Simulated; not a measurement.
# How long does r²SCAN take for Si5P2?

The system is a crystal of composition Si5P2. A run at the r²SCAN level (14 atoms, 12×12×1 k mesh) took 68 s, on 1 thread of an Intel Xeon at 2.5 GHz (Skylake/Cascade Lake). Every run below took under five minutes.

Cell: 14 atoms, space group P-3m1, edges of 3.686, 3.686 and 26.481 Å, angles of 90°, 90° and 120°, 22.26 Å³ per atom. Single points with forces and stress, computed with an electronic-structure code. Settings: no spin polarisation. Hardware for each run: 1 thread of an Intel Xeon at 2.5 GHz (Skylake/Cascade Lake).
- PBE (plane waves to 420 eV with PAW; 6×6×1 mesh): 13 s; gap 0.72 eV, pressure 0.1 GPa, largest force 0.019 eV/Å
- r²SCAN (plane waves to 500 eV with PAW; 12×12×1 mesh): 68 s; gap 0.89 eV, pressure −1.4 GPa, largest force 0.196 eV/Å

No cost ratio is given, since the runs differ in settings.

The r²SCAN run was launched with `dft run input.yaml --threads 1 --pin off --max-ram 2560MiB --backend cpu --events-out ev --progress --plain --runs-dir out`.

Each time is the wall time of a single run on a shared host, where other jobs can slow it. The times of the program are those of a development build of December 2026. Gaps are read on the k mesh, which can miss the band edges. The results hold for the settings shown, and need not be converged.
